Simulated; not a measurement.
# How long does CCSDT(Q) take for BGeF?

BGeF has 3 atoms, and is taken here with a charge of +1 and with spin multiplicity 2. A run at the CCSDT(Q)/cc-pVDZ level (55 basis functions) needed 42 s, on 1 thread of an Arm Neoverse V1.

Neighbour distances: B–Ge 1.97 Å, B–F 1.28 Å. Single points, computed with an electronic-structure code.

| Method | Basis | Energy (hartree) | Correlation energy (hartree) | Wall time | Hardware | Notes |
| --- | --- | --- | --- | --- | --- | --- |
| PBE | cc-pVDZ (55 functions) | −2200.88796 | – | 2.0 s | 1 thread, Arm Neoverse V1 | unrestricted |
| r²SCAN | cc-pVDZ (55 functions) | −2201.25801 | – | 7.5 s | 1 thread, Arm Neoverse V1 | unrestricted; also forces |
| HF | cc-pVDZ (55 functions) | −2199.16786 | – | 2.6 s | 1 thread, Arm Neoverse V1 | unrestricted |
| B3LYP | cc-pVDZ (55 functions) | −2201.38340 | – | 3.5 s | 1 thread, Arm Neoverse V1 | unrestricted |
| r²SCANh | cc-pVDZ (55 functions) | −2201.24384 | – | 8.5 s | 1 thread, Arm Neoverse V1 | unrestricted |
| ωB97M-V | cc-pVDZ (55 functions) | −2201.19540 | – | 11 s | 1 thread, Arm Neoverse V1 | unrestricted; also forces |
| PBE-QIDH | cc-pVDZ (55 functions) | −2200.50392 | – | 5.5 s | 1 thread, Arm Neoverse V1 | 16 frozen orbitals; unrestricted |
| MP2 | cc-pVDZ (55 functions) | −2199.46445 | −0.29658 | 2.6 s | 1 thread, Arm Neoverse V1 | 16 frozen orbitals; unrestricted |
| RPA@PBE | cc-pVDZ (55 functions) | −2199.62526 | −0.49390 | 3.3 s | 1 thread, Arm Neoverse V1 | 16 frozen orbitals; unrestricted |
| CCSD(T) | cc-pVDZ (55 functions) | −2199.51519 | −0.34733 | 12 s | 1 thread, Arm Neoverse V1 | 11 frozen orbitals; unrestricted |
| CCSD(T) | def2-TZVPP (110 functions) | −2199.66217 | −0.41308 | 12 s | 1 × NVIDIA H100 + 2 threads, AMD EPYC 7R13 (Zen 3) | 16 frozen orbitals; restricted open-shell |
| CCSDT(Q) | cc-pVDZ (55 functions) | −2199.49934 | −0.33148 | 42 s | 1 thread, Arm Neoverse V1 | 16 frozen orbitals; unrestricted |

No ratio to PBE/cc-pVDZ is drawn for the higher levels, because of different hardware or settings or searches for a lower state. A busy host probably lengthened the run of CCSD(T)/def2-TZVPP.

The CCSDT(Q)/cc-pVDZ run was launched with `dft run in.yaml --threads 1 --pin off --events-out ev --progress --plain --max-ram 2393MiB`.

Times are wall-clock times, each measured once on a shared host, where other jobs can slow it. Other jobs may have used the GPU too. The program was a development build of December 2026, and later builds may differ in speed. Unless noted, its times include a search for a lower state from other starts. Results belong to these settings; their convergence is not shown here.
